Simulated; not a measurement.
# Timings for TiBiTe4: PBE and r²SCAN

The system is a crystal of composition TiBiTe4. A run at the r²SCAN level (6 atoms, 12×12×4 k mesh) needed 44 s, on 1 thread of an Intel Xeon 6975P-C (Granite Rapids).

Cell: 6 atoms, space group P-3m1, edges of 3.989, 3.989 and 13.937 Å, angles of 90°, 90° and 120°, 32.01 Å³ per atom. Single points with forces and stress, run with an electronic-structure code. Settings: a 12×12×4 k mesh; no spin polarisation. Each one ran with 1 thread of an Intel Xeon 6975P-C (Granite Rapids).
- PBE (plane waves to 420 eV with PAW; also bands on a path, DOS, Bader charges, populations and fields on a grid): 95 s; no gap, pressure 0.0 GPa, largest force 0.002 eV/Å
- r²SCAN (plane waves to 500 eV with PAW): 44 s; no gap, pressure −0.4 GPa, largest force 0.224 eV/Å

No ratio is drawn from the two times, since the runs differ in settings.

The r²SCAN run was launched with `dft run input.yaml --threads 1 --pin off --max-ram 2560MiB --backend cpu --events-out ev --progress --plain --runs-dir out`.

Times are wall-clock times, each measured once on a host shared with other jobs, which makes it rough. The program was a development build of December 2026, and later builds may differ in speed. Results belong to these settings; their convergence is not shown here.
